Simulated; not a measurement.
# The cost of calculations on Mg8Ga14Ge2O32

The system is a supercell of composition Mg8Ga14Ge2O32. A run at the HSE06 level (56 atoms, 1×1×1 shifted k mesh) finished in 3.2 min, on 7 threads of an Arm Neoverse V2.

Cell: 56 atoms, edges of 8.360 Å, angles of 90°, 10.43 Å³ per atom. Single point with forces, populations and analysis of states, run with an electronic-structure code. Settings: plane waves to 420 eV with PAW; a 1×1×1 shifted k mesh; no spin polarisation; symmetry off. HSE06 took 3.2 min on 7 threads of an Arm Neoverse V2. Result: gap 1.56 eV, largest force 0.205 eV/Å.

At one k point in this cell, the results of HSE06 may be off.

Starting cell: 56 atoms, edges of 8.360 Å, angles of 90°, 10.43 Å³ per atom. Its atoms' positions may differ from those above. Relaxation of the atoms, computed with an electronic-structure code. Further output: populations. Settings: plane waves to 420 eV with PAW; a 1×1×1 shifted k mesh; no spin polarisation; symmetry off. PBEsol took 33 s on 7 threads of an Arm Neoverse V2. Result: gap 1.20 eV.

The HSE06 run was launched with `dft run in.yaml --threads 7 --pin off --max-ram 13300MiB --runs-dir r --events-out ev --progress --plain`.

Times are wall-clock times, each measured once on a shared host, where other jobs can slow it. The program was a development build of December 2026, and later builds may differ in speed. Gaps lie between the cell's highest filled and lowest empty level on the k mesh. The 1×1×1 mesh is coarse, and a denser one would cost more. Results belong to these settings; their convergence is not shown here.
